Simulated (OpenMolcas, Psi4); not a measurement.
# CH2BClN: results and run times by method

CH2BClN (SMILES N#C[BH2-]Cl) has 6 atoms, and is taken here with a charge of −1 and with spin multiplicity 1. A run at the CCSD(T)/6-311+G** level (108 basis functions) took 62 s in Psi4, on 1 thread of an Intel Xeon 6975P-C (Granite Rapids).

Neighbour distances: B–Cl 1.90 Å, C–N 1.15 Å, B–C 1.55 Å, B–H 1.20 Å. Single points, computed with Psi4 1.11. Settings: 6-311+G** (108 functions). Each run used 1 thread of an Intel Xeon 6975P-C (Granite Rapids).

| Method | Energy (hartree) | Correlation energy (hartree) | HOMO–LUMO gap (eV) | Wall time | Notes |
| --- | --- | --- | --- | --- | --- |
| SVWN5 | −576.69978 | – | 5.09 | 17 s | also forces |
| M06-L | −579.24592 | – | 5.53 | 28 s |  |
| B3LYP | −579.29061 | – | 6.35 | 17 s | also forces |
| PBE0 | −578.96333 | – | 6.76 | 17 s |  |
| CCSD(T) | −578.39678 | −0.59494 | – | 62 s | 8 frozen orbitals |

No ratio to SVWN5 is drawn for the higher levels, since the runs differ in settings.

The geometry is the same as above. Single points with forces, run with OpenMolcas 26.06. Each run used 1 thread of an Arm Neoverse V1.

| Method | Basis | Energy (hartree) | HOMO–LUMO gap (eV) |
| --- | --- | --- | --- |
| TPSS | def2-SVPD (103 functions) | −579.04781 | 5.67 |
| HF | def2-SVP (70 functions) | −577.51663 | 15.40 |
| PBE0 | def2-SVP (70 functions) | −578.67496 | 8.24 |

The CCSD(T)/6-311+G** run was launched with `python run.py`.

Each time is the wall time of a single run on a shared host, where other jobs can slow it. Results belong to these settings; their convergence is not shown here.
